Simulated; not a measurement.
# What PBE and RPA@PBE cost for In5Sn5

In5Sn5 has 10 atoms, and is taken here with a charge of −1 and with spin multiplicity 1. A run at the RPA@PBE/def2-SVPD level (320 basis functions) took 87 s, on 4 threads of an Arm Neoverse V1, building on an earlier run. Every run below took under five minutes.

Neighbour distances: Sn–Sn 2.93 to 3.44 Å, In–Sn 2.94 to 3.50 Å, In–In 2.93 to 3.51 Å. Single points, run with an electronic-structure code. Settings: no search from other starts; core potential; started from an earlier run. Each one ran with 4 threads of an Arm Neoverse V1.

| Method | Basis | Energy (hartree) | Correlation energy (hartree) | HOMO–LUMO gap (eV) | Wall time | Notes |
| --- | --- | --- | --- | --- | --- | --- |
| PBE-D4 | def2-SVPD (320 functions) | −2022.74034 | – | 0.80 | 18 s |  |
| r²SCAN-D4 | def2-SVP (260 functions) | −2023.42861 | – | 0.92 | 27 s |  |
| PBE0-D4 | def2-SVPD (320 functions) | −2022.73804 | – | 1.78 | 56 s |  |
| RPA@PBE | def2-SVPD (320 functions) | −2014.62069 | −1.65053 | – | 87 s | 40 frozen orbitals |

No ratio to PBE-D4/def2-SVPD is drawn for r²SCAN-D4/def2-SVP, PBE0-D4/def2-SVPD or RPA@PBE/def2-SVPD, because of different settings or a start from an earlier run.

The RPA@PBE/def2-SVPD run was launched with `dft run in.yaml --threads 4 --pin off --events-out ev --progress --plain --max-ram 6963MiB`.

Times are wall-clock times, each measured once on a host shared with other jobs, which makes it rough. The program was a development build of December 2026, and later builds may differ in speed. Results belong to these settings; their convergence is not shown here.
